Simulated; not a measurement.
# Timings for GdS2: PBE and HSE06

The system is a periodic cell of composition GdS2. A run at the HSE06 level (3 atoms, 6×6×6 k mesh) finished in 3.2 min, on 2 threads of an Arm Neoverse V1, building on an earlier run.

Cell: 3 atoms, edges of 4.677 Å, angles of 59.9°, 24.06 Å³ per atom. Single points with forces, stress and populations, computed with an electronic-structure code. Settings: plane waves to 420 eV with PAW. Each run used 2 threads of an Arm Neoverse V1.

| Method | k mesh | Gap (eV) | Pressure (GPa) | Largest force (eV/Å) | Net moment (μB) | Wall time | Notes |
| --- | --- | --- | --- | --- | --- | --- | --- |
| PBE+U | 8×8×8 | none | 0.5 | 0.025 | – | 18 s | U = 6 eV on Gd; no spin polarisation |
| HSE06 | 6×6×6 | none | −0.9 | 0.016 | 6.14 | 3.2 min | spin-polarised; started from an earlier run; also fields on a grid |

No ratio is drawn from the two times, since the runs differ in settings.

The HSE06 run was launched with `dft run input.yaml --threads 2 --pin off --max-ram 2662MiB --backend cpu --events-out ev --progress --plain --runs-dir out`.

Each time is the wall time of a single run on a shared host, where other jobs can slow it. The times of the program are those of a development build of December 2026. With spin, its times can include a search for a lower state. Results belong to these settings; their convergence is not shown here.
